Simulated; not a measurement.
```
CELL_PARAMETERS angstrom
-0.04535 4.36350 4.24977
4.27235 0.02587 4.17855
4.32542 4.34534 -0.02719
ATOMIC_POSITIONS crystal
Fe 0.99865 0.99615 0.00632
F 0.76526 0.22205 0.23161
F 0.23252 0.77093 0.22080
F 0.22201 0.78321 0.76814
F 0.77075 0.22435 0.77532
F 0.23327 0.22783 0.76980
F 0.76972 0.76938 0.22189
Rb 0.24566 0.24743 0.24759
Rb 0.74718 0.75616 0.74564
Na 0.49978 0.49766 0.50317
```

Single point with r2SCAN, with U_eff = 3.55 eV on Fe d, V = 0.24 eV between Fe d and F p within 2.313 Å (all-electron-ortho-atomic projectors), collinear spin. Cutoff 500 eV, PAW datasets, 4×4×4 (shifted by 0, 0.5, 0 steps) k mesh, fermi-dirac filling (width 0.1 eV). The cell carries a charge of -2 e on a uniform background.

Magnetic state (the lower of the two solved here): Fe1 down.

[The picture that belongs here is missing.]

Panels from left to right: valence density on a log scale, spin density, ELF, in the plane spanned by b and c at height 0.765 along a; atoms within 0.2 Å of the plane are lettered, and the cell is drawn twice along b. The fields are smooth PAW ones with compensation charges, not the true ones near nuclei.

On a coarse grid of this plane the smooth valence density runs from 0.031 to 14 e/Å³ and the ELF reaches 0.88; the spin density lies between -0.12 and 0.00 e/Å³.

Origin: a strained cell with displaced atoms, so it need not be a known compound. Caveats: the k mesh is coarse if the cell is a metal; atoms or cell far from equilibrium; charged cell with a uniform background.

A run of the calculation behind this (10 atoms in its input) took 2.4 min on 2 threads of Arm Neoverse V2, with a peak memory of 1.2 GiB. Command: `dft run input.yaml --threads 2 --pin off --max-ram 5120MiB --backend cpu --events-out ev --progress --plain --runs-dir out`. The host was shared, so the time is rough. The program was a development build.
